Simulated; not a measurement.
# Timings for KPH3: PBE, CCSD(T) and more

KPH3 (SMILES P.[K+]) has 5 atoms, and is taken here with a charge of +1 and with spin multiplicity 1. A run at the CCSD(T)/def2-TZVPPD level (135 basis functions) needed 4.2 s, on 2 threads of an Intel Xeon 6975P-C (Granite Rapids).

Neighbour distances: P–H 1.41 Å. No bond of normal length joins K and PH3, which come within 5.01 Å. Single points, computed with an electronic-structure code. Settings: def2-TZVPPD (135 functions). Each run used 2 threads of an Intel Xeon 6975P-C (Granite Rapids).

| Method | Energy (hartree) | Correlation energy (hartree) | HOMO–LUMO gap (eV) | Wall time | Notes |
| --- | --- | --- | --- | --- | --- |
| PBE-D4 | −942.52102 | – | – | 0.85 s |  |
| r²SCAN-D4 | −942.84309 | – | – | 1.4 s |  |
| B3LYP-D4 | −942.94867 | – | – | 1.1 s |  |
| PBE0-D4 | −942.60465 | – | 5.35 | 1.0 s |  |
| ωB97M-V | −942.84718 | – | – | 3.5 s |  |
| CCSD(T) | −941.86758 | −0.36918 | – | 4.2 s | 10 frozen orbitals |

At the same numerical settings on the same kind of machine, ωB97M-V took about 2.6 times as long as r²SCAN-D4, and CCSD(T) about 3.1 times.

The CCSD(T) run was launched with `dft run in.yaml --threads 2 --pin off --events-out ev --progress --plain --max-ram 5222MiB`.

Times are wall-clock times, each measured once on a shared host, where other jobs can slow it. The program was a development build of December 2026, and later builds may differ in speed. Unless noted, its times include a search for a lower state from other starts. The results hold for the settings shown, and need not be converged.
